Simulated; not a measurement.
# CH6F4Si3: results and run times by method

CH6F4Si3 (SMILES F[SiH]([SiH2][SiH3])C(F)(F)F) has 14 atoms, and is taken here as neutral and with spin multiplicity 1. A run at the CCSD(T)/def2-SVP level (154 basis functions) finished in 3.8 min, on 2 threads of an AMD EPYC (Zen 3).

Neighbour distances include: Si–Si 2.34 to 2.35 Å, Si–F 1.63 Å, Si–C 1.93 Å, C–F 1.33 to 1.35 Å. Single points, computed with an electronic-structure code. Each run used 2 threads of an AMD EPYC (Zen 3).
- PBE0 (def2-SVPD, 232 functions; also forces): 38 s; energy −1308.25398 hartree, HOMO–LUMO gap 7.36 eV, dipole 2.48 D
- MP2 (def2-TZVPP, 365 functions; 20 frozen orbitals): 71 s; energy −1307.71805 hartree, correlation energy −1.51600 hartree
- CCSD(T) (def2-SVP, 154 functions; 20 frozen orbitals): 3.8 min; energy −1306.58942 hartree, correlation energy −1.25043 hartree

No ratio to PBE0/def2-SVPD is drawn for MP2/def2-TZVPP or CCSD(T)/def2-SVP, since the runs differ in settings.

Another geometry was used too. Neighbour distances include: Si–Si 2.32 to 2.33 Å, Si–F 1.61 Å, Si–C 1.95 Å, C–F 1.34 to 1.36 Å. Single point, run with an electronic-structure code. Settings: def2-SVP (154 functions); no search from other starts. r²SCAN-D4 took 11 s on 2 threads of an AMD EPYC (Zen 3). Result: energy −1308.73010 hartree, HOMO–LUMO gap 5.93 eV.

The CCSD(T)/def2-SVP run was launched with `dft run input.yaml --threads 2 --pin off --max-ram 5220MiB --events-out events.jsonl --progress --plain --runs-dir runs`.

Times are wall-clock times, each measured once on a shared host, where other jobs can slow it. The program was a development build of December 2026, and later builds may differ in speed. Unless noted, its times include a search for a lower state from other starts. Results belong to these settings; their convergence is not shown here.
